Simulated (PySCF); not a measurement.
# C4H11BF2O: results and run times by method

C4H11BF2O (SMILES C[BH2-][O+](C)CC(F)F) has 19 atoms, and is taken here as neutral and with spin multiplicity 1. An NMR calculation at the B3LYP/pcSseg-1 level (191 basis functions) finished in 34 s in PySCF, on 1 thread of an Intel Xeon Platinum 8488C (Sapphire Rapids). Every run below took under a minute.

Neighbour distances include: C–F 1.35 to 1.36 Å, C–O 1.41 to 1.42 Å, B–O 1.72 Å, C–C 1.53 Å. NMR calculations with field gradients, computed with PySCF 2.14.0 (with in-house routines). Settings: pcSseg-1 (191 functions); density fitting. Hardware for each run: 1 thread of an Intel Xeon Platinum 8488C (Sapphire Rapids).

| Method | Mean C shielding (ppm) | Mean H shielding (ppm) | HOMO–LUMO gap (eV) | Wall time |
| --- | --- | --- | --- | --- |
| PBE | 112.4 | 28.55 | 6.46 | 47 s |
| B3LYP | 112.9 | 28.82 | 8.56 | 34 s |

With matching settings and hardware, B3LYP took about 0.72 times as long as PBE. A ratio under one can come from fewer iterations or a quieter host.

Each time is the wall time of a single run on a shared host, where other jobs can slow it. The results hold for the settings shown, and need not be converged.
